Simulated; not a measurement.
# What ωB97X-V and BHLYP cost for C2H10BNSi

C2H10BNSi has 15 atoms, and is taken here with a charge of −1 and with spin multiplicity 2. A run at the BHLYP-D3(BJ)-ATM/aug-cc-pVDZ level (209 basis functions) needed 25 s, on 4 threads of an Arm Neoverse V2.

Neighbour distances include: Si–N 1.73 Å, Si–C 1.87 Å, B–Si 2.02 Å, B–C 1.55 Å. Single points, run with an electronic-structure code. Each one ran with 4 threads of an Arm Neoverse V2.
- BHLYP-D3(BJ)-ATM (aug-cc-pVDZ, 209 functions; unrestricted): 25 s; energy −451.25645 hartree
- ωB97X-V (def2-SVPD, 184 functions; restricted open-shell): 17 s; energy −451.03764 hartree

No ratio is drawn from the two times, since the runs differ in settings.

The BHLYP-D3(BJ)-ATM/aug-cc-pVDZ run was launched with `dft run in.yaml --threads 4 --pin off --events-out ev --progress --plain --max-ram 10444MiB`.

Times are wall-clock times, each measured once on a host shared with other jobs, which makes it rough. The program was a development build of December 2026, and later builds may differ in speed. Unless noted, its times include a search for a lower state from other starts. Results belong to these settings; their convergence is not shown here.
